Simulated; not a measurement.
# The cost of calculations on Cu2F2

Cu2F2 has 4 atoms, and is taken here with a charge of −1 and with spin multiplicity 4, which need not be its ground state. A run at the CCSD(T)/def2-SVPD level (114 basis functions) finished in 22 s, on 4 threads of an Arm Neoverse V2, building on an earlier run. Every run below took under a minute.

Neighbour distances: Cu–Cu 2.57 Å, Cu–F 1.83 to 1.96 Å. Single points, run with an electronic-structure code. Settings: unrestricted; no search from other starts. Hardware for each run: 4 threads of an Arm Neoverse V2.

| Method | Basis | Energy (hartree) | Correlation energy (hartree) | Wall time | Notes |
| --- | --- | --- | --- | --- | --- |
| PBE-D4 | def2-TZVPD (176 functions) | −3480.20274 | – | 4.0 s | started from an earlier run |
| B97M-V | def2-TZVPD (176 functions) | −3480.11247 | – | 16 s | started from an earlier run |
| r²SCAN-D4 | def2-TZVPD (176 functions) | −3480.77068 | – | 11 s | started from an earlier run |
| HF | 6-31G (72 functions) | −3476.26945 | – | 1.4 s |  |
| B3LYP-D4 | def2-TZVPD (176 functions) | −3480.96637 | – | 16 s | started from an earlier run |
| PBE0-D4 | def2-TZVPD (176 functions) | −3480.17918 | – | 15 s | started from an earlier run |
| ωB97X-V | def2-TZVPD (176 functions) | −3480.45203 | – | 42 s | started from an earlier run |
| B2PLYP | def2-TZVPD (176 functions) | −3480.14183 | – | 14 s | 20 frozen orbitals; started from an earlier run |
| MP2 | def2-TZVPD (176 functions) | −3478.19442 | −1.27788 | 6.0 s | 20 frozen orbitals; started from an earlier run |
| RPA@PBE | def2-TZVPD (176 functions) | −3478.57488 | −1.88127 | 7.5 s | 20 frozen orbitals; started from an earlier run |
| CCSD(T) | def2-SVPD (114 functions) | −3477.17048 | −0.94203 | 22 s | 20 frozen orbitals; started from an earlier run |

No ratio to PBE-D4/def2-TZVPD is drawn for the higher levels, because of different settings or a start from an earlier run. The highest filled level lies above zero in at least one run, where the extra charge is then held only by the finite basis.

The CCSD(T)/def2-SVPD run was launched with `dft run in.yaml --threads 4 --pin off --events-out ev --progress --plain --max-ram 3916MiB`.

Times are wall-clock times, each measured once on a shared host, where other jobs can slow it. The times of the program are those of a development build of December 2026. The results hold for the settings shown, and need not be converged.
